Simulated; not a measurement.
The cost of calculations on GaAl2

GaAl2 has 3 atoms, and is taken here as neutral and with spin multiplicity 6, which need not be its ground state. A run at the CCSDTQ/cc-pVDZ level (63 basis functions) needed 42 s, on one NVIDIA H100 GPU and 2 threads of an AMD EPYC 7R13 (Zen 3). Every run below took under a minute.

Neighbour distances: Ga–Al 2.57 to 2.96 Å, Al–Al 2.58 Å. Single points, computed with an electronic-structure code.

Method    Basis                    Energy (hartree)  Correlation energy (hartree)  Wall time  Hardware                                            Notes
PBE       cc-pVTZ (111 functions)  −2409.06345       –                             19 s       1 × NVIDIA H100 + 2 threads, AMD EPYC 7R13 (Zen 3)  unrestricted
revPBE    cc-pVTZ (111 functions)  −2409.38601       –                             8.5 s      1 × NVIDIA H100 + 2 threads, AMD EPYC 7R13 (Zen 3)  unrestricted
r²SCAN    cc-pVTZ (111 functions)  −2409.56232       –                             24 s       1 × NVIDIA H100 + 2 threads, AMD EPYC 7R13 (Zen 3)  unrestricted
HF        cc-pVTZ (111 functions)  −2407.03917       –                             8.0 s      1 thread, AMD EPYC 7R13 (Zen 3)                     unrestricted
B3LYP     cc-pVTZ (111 functions)  −2409.69552       –                             9.0 s      1 × NVIDIA H100 + 2 threads, AMD EPYC 7R13 (Zen 3)  unrestricted
PBE0      cc-pVTZ (111 functions)  −2409.14537       –                             7.0 s      1 × NVIDIA H100 + 2 threads, AMD EPYC 7R13 (Zen 3)  unrestricted
ωB97M-V   cc-pVTZ (111 functions)  −2409.46421       –                             11 s       1 × NVIDIA H100 + 2 threads, AMD EPYC 7R13 (Zen 3)  unrestricted
B2PLYP    cc-pVTZ (111 functions)  −2408.96124       –                             8.0 s      1 × NVIDIA H100 + 2 threads, AMD EPYC 7R13 (Zen 3)  24 frozen orbitals; unrestricted
RPA@PBE   cc-pVTZ (111 functions)  −2407.30905       −0.30810                      14 s       1 × NVIDIA H100 + 2 threads, AMD EPYC 7R13 (Zen 3)  24 frozen orbitals; unrestricted
CCSD(T)   cc-pVTZ (111 functions)  −2407.20982       −0.17065                      16 s       1 × NVIDIA H100 + 2 threads, AMD EPYC 7R13 (Zen 3)  24 frozen orbitals; unrestricted
CCSDT(Q)  cc-pVTZ (111 functions)  −2407.21305       −0.17388                      25 s       1 × NVIDIA H100 + 2 threads, AMD EPYC 7R13 (Zen 3)  24 frozen orbitals; unrestricted
CCSDTQ    cc-pVDZ (63 functions)   −2407.10703       −0.15657                      42 s       1 × NVIDIA H100 + 2 threads, AMD EPYC 7R13 (Zen 3)  24 frozen orbitals; restricted open-shell

No ratio to PBE/cc-pVTZ is drawn for the higher levels, because of different settings or searches for a lower state. CCSDT(Q)/cc-pVTZ lies 3.23 millihartree below CCSD(T)/cc-pVTZ. A busy host probably lengthened several of these runs.

The CCSDTQ/cc-pVDZ run was launched with:
    dft run in.yaml --threads 2 --pin off --events-out ev --progress --plain --max-ram 24576MiB --backend cuda --devices 0, --max-vram 18GiB

Times are wall-clock times, each measured once on a host shared with other jobs, which makes it rough. Other jobs may have used the GPU too. The times of the program are those of a development build of December 2026. Unless noted, its times include a search for a lower state from other starts. Results belong to these settings; their convergence is not shown here.
